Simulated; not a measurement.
# What PBE and PBE0 cost for C4H6Cl2O4Ti

C4H6Cl2O4Ti has 17 atoms, and is taken here as neutral and with spin multiplicity 3, which need not be its ground state. A run at the PBE0-D4/def2-TZVP level (403 basis functions) took 92 s, on 4 threads of an Arm Neoverse V1. Every run below took under five minutes.

Neighbour distances include: Ti–Cl 2.19 to 2.20 Å, Ti–O 1.96 to 2.18 Å, Ti–C 2.43 to 2.44 Å, C–O 1.25 to 1.30 Å. Single points, computed with an electronic-structure code. Settings: def2-TZVP (403 functions); unrestricted; no search from other starts. Hardware for each run: 4 threads of an Arm Neoverse V1.

| Method | Energy (hartree) | Wall time | Notes |
| --- | --- | --- | --- |
| PBE-D4 | −2226.12906 | 24 s | started from an earlier run |
| r²SCAN-D4 | −2226.90216 | 60 s | started from an earlier run |
| PBE0-D4 | −2226.20104 | 92 s |  |

No ratio to PBE-D4 is drawn for r²SCAN-D4 or PBE0-D4, because of different settings or a start from an earlier run.

The PBE0-D4 run was launched with `dft run in.yaml --threads 4 --pin off --events-out ev --progress --plain --max-ram 6963MiB`.

Times are wall-clock times, each measured once on a shared host, where other jobs can slow it. The program was a development build of December 2026, and later builds may differ in speed. Results belong to these settings; their convergence is not shown here.
